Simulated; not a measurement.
# The cost of calculations on WNH5OF4

WNH5OF4 has 12 atoms, and is taken here as neutral and with spin multiplicity 1. A geometry optimisation at the PBE0-D4/def2-SVP level (141 basis functions) finished in 48 s, on 4 threads of an Arm Neoverse V2. Every run below took under a minute.

Neighbour distances at the start include: W–F 1.85 to 1.89 Å, W–O 1.87 Å, W–H 1.71 Å, O–H 0.97 Å. No bond of normal length joins WH2OF4 and NH3, which come within 1.87 Å. Geometry optimisation, run with an electronic-structure code. Settings: def2-SVP (141 functions); core potential. PBE0-D4 took 48 s on 4 threads of an Arm Neoverse V2. Result: energy −598.68383 hartree, dipole 1.89 D.

Neighbour distances at the start include: W–F 1.88 to 1.90 Å, W–O 1.91 Å, W–H 1.70 Å, O–H 0.97 Å. No bond of normal length joins WH2OF4 and NH3, which come within 2.13 Å. Geometry optimisation, run with an electronic-structure code. Settings: def2-SVP (141 functions); core potential. BLYP-D4 took 48 s on 4 threads of an Arm Neoverse V1. Result: energy −599.21614 hartree, dipole 5.94 D.

The PBE0-D4 run was launched with `dft run input.yaml --threads 4 --pin off --max-ram 5120MiB --backend cpu --events-out ev --progress --plain --runs-dir out`.

Times are wall-clock times, each measured once on a host shared with other jobs, which makes it rough. The program was a development build of December 2026, and later builds may differ in speed. Unless noted, its times include a search for a lower state from other starts. The results hold for the settings shown, and need not be converged.
